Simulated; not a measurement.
# Timings for CuTl2: PBEsol and r²SCAN

The system is a crystal of composition CuTl2. A relaxation of cell and atoms at the r²SCAN level (3 atoms, 6×6×6 k mesh) took 30 s, on 1 thread of an Arm Neoverse V2. Every run below took under a minute.

Starting cell: 3 atoms, space group Fm-3m, edges of 4.398 Å, angles of 120°, 120° and 90°, 20.05 Å³ per atom. Relaxation of cell and atoms, computed with an electronic-structure code. Settings: plane waves to 500 eV with PAW; a 6×6×6 k mesh; no spin polarisation. r²SCAN took 30 s on 1 thread of an Arm Neoverse V2. Result: relaxed volume 23.55 Å³/atom, no gap.

Starting cell: 3 atoms, space group Fm-3m, edges of 4.392 Å, angles of 120°, 120° and 90°, 19.97 Å³ per atom. Relaxation of cell and atoms, run with an electronic-structure code. Settings: plane waves to 420 eV with PAW; a 6×6×6 k mesh; no spin polarisation. PBEsol took 11 s on 1 thread of an Arm Neoverse V1. Result: relaxed volume 23.03 Å³/atom, no gap.

The r²SCAN run was launched with `dft run input.yaml --threads 1 --pin off --max-ram 2560MiB --backend cpu --events-out ev --progress --plain --runs-dir out`.

Times are wall-clock times, each measured once on a shared host, where other jobs can slow it. The times of the program are those of a development build of December 2026. The results hold for the settings shown, and need not be converged.
